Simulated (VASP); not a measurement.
# KZn3: results and run times by method

The system is a crystal of composition KZn3. A run at the r²SCAN level (4 atoms, 8×8×8 k mesh) needed 4.5 min in VASP, with 1 MPI rank on an AMD EPYC (Zen 5). Every run below took under ten minutes.

Starting cell: 4 atoms, space group Pm-3m, edges of 4.610 Å, angles of 90°, 24.50 Å³ per atom. Relaxation of cell and atoms, computed with VASP 6.6.1. Settings: plane waves to 600 eV with PAW (K_sv, Zn); a 10×10×10 k mesh; no spin polarisation. PBE took 8.1 min with 1 MPI rank on an AMD EPYC 9R45 (Zen 5). Result: relaxed volume 25.50 Å³/atom, no gap.

Another cell: 4 atoms, space group Pm-3m, edges of 4.286 Å, angles of 90°, 19.68 Å³ per atom. Single point, run with VASP 6.6.1. Settings: plane waves to 550 eV with PAW (K_sv, Zn); an 8×8×8 k mesh; no spin polarisation. r²SCAN took 4.5 min with 1 MPI rank on an AMD EPYC (Zen 5). Result: no gap, pressure 6.2 GPa.

The time of r²SCAN includes a first step with PBE, which took 52 s.

Each step of the r²SCAN run was launched with `mpirun -np 1 vasp_std > vasp.out`.

Times are wall-clock times, each measured once on a shared host, where other jobs can slow it. Results belong to these settings; their convergence is not shown here.
